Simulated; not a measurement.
# What LDA and r²SCAN cost for Sb2O3

The system is a crystal of composition Sb2O3. A relaxation of cell and atoms at the r²SCAN level (20 atoms, 6×4×6 k mesh) took 1.7 min, on 8 threads of an AMD EPYC 9R45 (Zen 5). Every run below took under five minutes.

Starting cell: 20 atoms, space group Pccn, edges of 4.964, 12.379 and 5.403 Å, angles of 90°, 16.60 Å³ per atom. Relaxations of cell and atoms, run with an electronic-structure code. Settings: a 6×4×6 k mesh; no spin polarisation.
- LDA (plane waves to 420 eV with PAW (an earlier set); also fields on a grid): 2.8 min on 8 threads of an Intel Xeon 6975P-C (Granite Rapids); relaxed volume 15.54 Å³/atom, gap 1.72 eV
- PBEsol (plane waves to 420 eV with PAW (an earlier set); also fields on a grid): 2.5 min on 8 threads of an Intel Xeon 6975P-C (Granite Rapids); relaxed volume 16.42 Å³/atom, gap 1.98 eV
- r²SCAN (plane waves to 500 eV with PAW (an earlier set)): 1.7 min on 8 threads of an AMD EPYC 9R45 (Zen 5); relaxed volume 17.15 Å³/atom, gap 2.66 eV

No ratio to LDA is drawn for r²SCAN, since the runs differ in hardware and settings.

The r²SCAN run was launched with `dft run input.yaml --threads 8 --pin off --max-ram 22528MiB --backend cpu --events-out ev --progress --plain --runs-dir out`.

Times are wall-clock times, each measured once on a shared host, where other jobs can slow it. The program was a development build of December 2026, and later builds may differ in speed. Gaps are read on the k mesh, which can miss the band edges. The results hold for the settings shown, and need not be converged.
